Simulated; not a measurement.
# How long does r²SCAN take for C2H2BF?

C2H2BF (SMILES F.[BH+]C#[C-]) has 6 atoms, and is taken here as neutral and with spin multiplicity 1. A run at the r²SCAN-D4/def2-SVP level (66 basis functions) needed 1.4 s, on 1 thread of an Arm Neoverse V1. Every run below took under ten seconds.

Neighbour distances: C–C 1.27 Å, B–C 1.39 Å, F–H 1.01 Å, B–H 1.14 Å. No bond of normal length joins C2HB and HF, which come within 1.48 Å. Single points, computed with an electronic-structure code. Each run used 1 thread of an Arm Neoverse V1.

| Method | Basis | Energy (hartree) | Wall time | Notes |
| --- | --- | --- | --- | --- |
| r²SCAN-D4 | def2-SVP (66 functions) | −201.65645 | 1.4 s | no search from other starts |
| HF | STO-3G (22 functions) | −198.09743 | 0.10 s |  |

No ratio is drawn from the two times, since the runs differ in settings.

The r²SCAN-D4/def2-SVP run was launched with `dft run input.yaml --threads 1 --pin off --max-ram 2610MiB --events-out events.jsonl --progress --plain --runs-dir runs`.

Times are wall-clock times, each measured once on a host shared with other jobs, which makes it rough. The program was a development build of December 2026, and later builds may differ in speed. Unless noted, its times include a search for a lower state from other starts. Results belong to these settings; their convergence is not shown here.
